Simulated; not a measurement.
# Al2H2O2 at 6 levels of theory: results, times and hardware

Al2H2O2 has 6 atoms, and is taken here as neutral and with spin multiplicity 1. A run at the CCSD(T)/def2-TZVPP level (174 basis functions) took 32 s, on 2 threads of an Arm Neoverse V1. Every run below took under a minute.

Neighbour distances: Al–O 1.69 Å, O–H 0.95 Å. No bond of normal length joins AlHO and AlHO, which come within 3.08 Å. Single points, run with an electronic-structure code. Settings: def2-TZVPP (174 functions). Hardware for each run: 2 threads of an Arm Neoverse V1.

| Method | Energy (hartree) | Correlation energy (hartree) | HOMO–LUMO gap (eV) | Wall time | Notes |
| --- | --- | --- | --- | --- | --- |
| PBE-D4 | −636.25321 | – | – | 1.8 s |  |
| r²SCAN-D4 | −636.54194 | – | – | 3.9 s |  |
| B3LYP-D4 | −636.73337 | – | – | 2.5 s |  |
| PBE0-D4 | −636.28771 | – | 4.00 | 2.4 s |  |
| ωB97M-V | −636.60676 | – | – | 8.5 s |  |
| CCSD(T) | −635.54687 | −0.65571 | – | 32 s | 12 frozen orbitals |

At the same numerical settings on the same kind of machine, r²SCAN-D4 took about 2.2 times as long as PBE-D4, ωB97M-V about 4.9 times and CCSD(T) about 18 times.

The CCSD(T) run was launched with `dft run in.yaml --threads 2 --pin off --events-out ev --progress --plain --max-ram 4352MiB`.

Times are wall-clock times, each measured once on a shared host, where other jobs can slow it. The times of the program are those of a development build of December 2026. Unless noted, its times include a search for a lower state from other starts. Results belong to these settings; their convergence is not shown here.
